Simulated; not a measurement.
C2H3CuFN: results and run times by method

C2H3CuFN has 8 atoms, and is taken here as neutral and with spin multiplicity 3, which need not be its ground state. A run at the PBE0-D4/def2-TZVP level (187 basis functions) needed 42 s, on 4 threads of an Arm Neoverse V1. Every run below took under a minute.

Neighbour distances: Cu–F 1.75 Å, Cu–C 1.77 Å, C–N 1.18 to 1.41 Å, C–H 1.11 Å. Single points, run with an electronic-structure code. Settings: def2-TZVP (187 functions); unrestricted; no search from other starts. Each run used 4 threads of an Arm Neoverse V1.

Method     Energy (hartree)  Wall time  Notes
PBE-D4     −1872.60795       16 s       started from an earlier run
r²SCAN-D4  −1872.98073       32 s       started from an earlier run
PBE0-D4    −1872.60973       42 s

No ratio to PBE-D4 is drawn for r²SCAN-D4 or PBE0-D4, because of different settings or a start from an earlier run.

The PBE0-D4 run was launched with:
    dft run in.yaml --threads 4 --pin off --events-out ev --progress --plain --max-ram 3916MiB

Times are wall-clock times, each measured once on a host shared with other jobs, which makes it rough. The times of the program are those of a development build of December 2026. The results hold for the settings shown, and need not be converged.
